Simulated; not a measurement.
# The cost of calculations on SiH2SeCl

SiH2SeCl (SMILES Cl[SiH][SeH]) has 5 atoms, and is taken here as neutral and with spin multiplicity 2. A run at the CCSD(T)/cc-pVDZ level (73 basis functions) finished in 14 s, on 1 thread of an Intel Xeon 6975P-C (Granite Rapids).

Neighbour distances: Si–Se 2.27 Å, Si–Cl 2.06 Å, Se–H 1.47 Å, Si–H 1.49 Å. Single points, computed with an electronic-structure code. Settings: cc-pVDZ (73 functions); unrestricted. Each run used 1 thread of an Intel Xeon 6975P-C (Granite Rapids).

| Method | Energy (hartree) | Correlation energy (hartree) | Wall time | Notes |
| --- | --- | --- | --- | --- |
| PBE | −3151.74890 | – | 5.1 s |  |
| revPBE | −3152.10684 | – | 5.1 s |  |
| r²SCAN | −3152.38326 | – | 11 s |  |
| HF | −3149.45196 | – | 2.9 s |  |
| B3LYP | −3152.51631 | – | 7.2 s |  |
| PBE0 | −3151.89429 | – | 7.2 s |  |
| ωB97M-V | −3152.26476 | – | 45 s |  |
| B2PLYP | −3151.74912 | – | 7.2 s | 19 frozen orbitals |
| MP2 | −3149.79801 | −0.34605 | 2.7 s | 19 frozen orbitals |
| RPA@PBE0 | −3149.96571 | −0.53259 | 9.3 s | 19 frozen orbitals |
| CCSD(T) | −3149.84615 | −0.39418 | 14 s | 19 frozen orbitals |

No ratio to PBE is drawn for the higher levels, because of different settings or searches for a lower state. MP2 gives 88 % of the correlation energy of CCSD(T).

The CCSD(T) run was launched with `dft run run.yaml --threads 1 --pin off --max-ram 2610MiB --events-out events.jsonl --progress --plain --runs-dir runs`.

Each time is the wall time of a single run on a shared host, where other jobs can slow it. The program was a development build of December 2026, and later builds may differ in speed. Unless noted, its times include a search for a lower state from other starts. The results hold for the settings shown, and need not be converged.
